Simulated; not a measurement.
# What PBE and CCSD(T) cost for CH4AlS

CH4AlS has 7 atoms, and is taken here as neutral and with spin multiplicity 2. A run at the CCSD(T)/def2-TZVPP level (171 basis functions) needed 83 s, on 2 threads of an Arm Neoverse V2. Every run below took under five minutes.

Neighbour distances include: C–S 1.66 Å, Al–C 1.89 Å, S–H 1.37 Å, Al–H 1.61 Å. Single points, run with an electronic-structure code. Settings: def2-TZVPP (171 functions); unrestricted. Each one ran with 2 threads of an Arm Neoverse V2.

| Method | Energy (hartree) | Correlation energy (hartree) | Wall time | Notes |
| --- | --- | --- | --- | --- |
| PBE-D4 | −680.68290 | – | 3.3 s |  |
| r²SCAN-D4 | −680.96370 | – | 9.0 s |  |
| B3LYP-D4 | −681.09214 | – | 4.6 s |  |
| PBE0-D4 | −680.74106 | – | 4.6 s |  |
| ωB97M-V | −680.96440 | – | 16 s |  |
| CCSD(T) | −680.03302 | −0.48043 | 83 s | 11 frozen orbitals |

No ratio to PBE-D4 is drawn for the higher levels, because of different settings or searches for a lower state.

The CCSD(T) run was launched with `dft run in.yaml --threads 2 --pin off --events-out ev --progress --plain --max-ram 4352MiB`.

Each time is the wall time of a single run on a host shared with other jobs, which makes it rough. The program was a development build of December 2026, and later builds may differ in speed. Unless noted, its times include a search for a lower state from other starts. The results hold for the settings shown, and need not be converged.
